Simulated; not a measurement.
# InAlH2F2 at 2 levels of theory: results, times and hardware

InAlH2F2 (SMILES [F][AlH2-][In+][F]) has 6 atoms, and is taken here as neutral and with spin multiplicity 1. A run at the r²SCAN-D4/def2-SVP level (82 basis functions) took 1.4 s, on 2 threads of an Intel Xeon Platinum 8259CL (Cascade Lake). Every run below took under ten seconds.

Neighbour distances: In–Al 2.97 Å, In–F 2.02 Å, Al–F 1.65 Å, Al–H 1.54 Å. Single points, computed with an electronic-structure code. Each one ran with 2 threads of an Intel Xeon Platinum 8259CL (Cascade Lake).
- r²SCAN-D4 (def2-SVP, 82 functions; no search from other starts; core potential): 1.4 s; energy −633.27686 hartree, HOMO–LUMO gap 4.29 eV
- HF (STO-3G, 48 functions): 0.57 s; energy −6119.12782 hartree

No ratio is drawn from the two times, since the runs differ in settings.

The r²SCAN-D4/def2-SVP run was launched with `dft run input.yaml --threads 2 --pin off --max-ram 4350MiB --events-out events.jsonl --progress --plain --runs-dir runs`.

Each time is the wall time of a single run on a shared host, where other jobs can slow it. The program was a development build of December 2026, and later builds may differ in speed. Unless noted, its times include a search for a lower state from other starts. Results belong to these settings; their convergence is not shown here.
